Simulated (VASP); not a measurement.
The cost of calculations on SrAlO4

The system is a crystal of composition SrAlO4. A run at the r²SCAN level (6 atoms, 8×8×6 k mesh) finished in 18 min in VASP, with 1 MPI rank on an Intel Xeon.

Cell: 6 atoms, space group P4/mmm, edges of 3.591, 3.591 and 5.910 Å, angles of 90°, 12.70 Å³ per atom. Single points with forces, stress and populations, run with VASP 6.6.1. Settings: an 8×8×6 k mesh; spin-polarised. Each one ran with 1 MPI rank on an Intel Xeon.

Method  Basis                       Gap (eV)  Pressure (GPa)  Largest force (eV/Å)  Net moment (μB)  Wall time  Notes
PBE     PAW (Al, O, Sr_sv), 600 eV  none      −0.4            0.117                 0.34             10 min     also fields on a grid
r²SCAN  PAW (Al, O, Sr_sv), 660 eV  none      −3.7            0.177                 1.00             18 min

No ratio is drawn from the two times, since the runs differ in settings. The time of r²SCAN includes a first step with PBE, which took 6.9 min.

Each step of the r²SCAN run was launched with:
    mpirun -np 1 vasp_std > vasp.out

Each time is the wall time of a single run on a shared host, where other jobs can slow it. Results belong to these settings; their convergence is not shown here.
